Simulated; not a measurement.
# How long does CCSD(T) take for C4H8N2Si?

C4H8N2Si (SMILES N[Si]1(N)C=CC=C1) has 15 atoms, and is taken here as neutral and with spin multiplicity 1. A run at the CCSD(T)/def2-SVP level (142 basis functions) finished in 13 s, on 2 threads of an AMD EPYC 9R45 (Zen 5). Every run below took under a minute.

Neighbour distances include: Si–N 1.73 Å, Si–C 1.89 Å, C–C 1.35 to 1.49 Å, N–H 1.02 Å. Single points, computed with an electronic-structure code. Each one ran with 2 threads of an AMD EPYC 9R45 (Zen 5).

| Method | Basis | Energy (hartree) | Correlation energy (hartree) | Wall time | Notes |
| --- | --- | --- | --- | --- | --- |
| MP2 | def2-TZVPP (340 functions) | −555.29167 | −1.17310 | 6.0 s | 11 frozen orbitals |
| CCSD(T) | def2-SVP (142 functions) | −554.74910 | −1.04557 | 13 s | 11 frozen orbitals |

No cost ratio is given, since the runs differ in settings.

Another geometry was used too. Neighbour distances include: Si–N 1.73 Å, Si–C 1.90 Å, C–C 1.34 to 1.46 Å, N–H 1.01 Å. Single point, run with an electronic-structure code. Settings: def2-SVP (142 functions); no search from other starts. r²SCAN-D4 took 1.0 s on 2 threads of an AMD EPYC 9R45 (Zen 5). Result: energy −555.79157 hartree, HOMO–LUMO gap 3.31 eV.

The CCSD(T)/def2-SVP run was launched with `dft run input.yaml --threads 2 --pin off --max-ram 5220MiB --events-out events.jsonl --progress --plain --runs-dir runs`.

Times are wall-clock times, each measured once on a shared host, where other jobs can slow it. The times of the program are those of a development build of December 2026. Unless noted, its times include a search for a lower state from other starts. The results hold for the settings shown, and need not be converged.
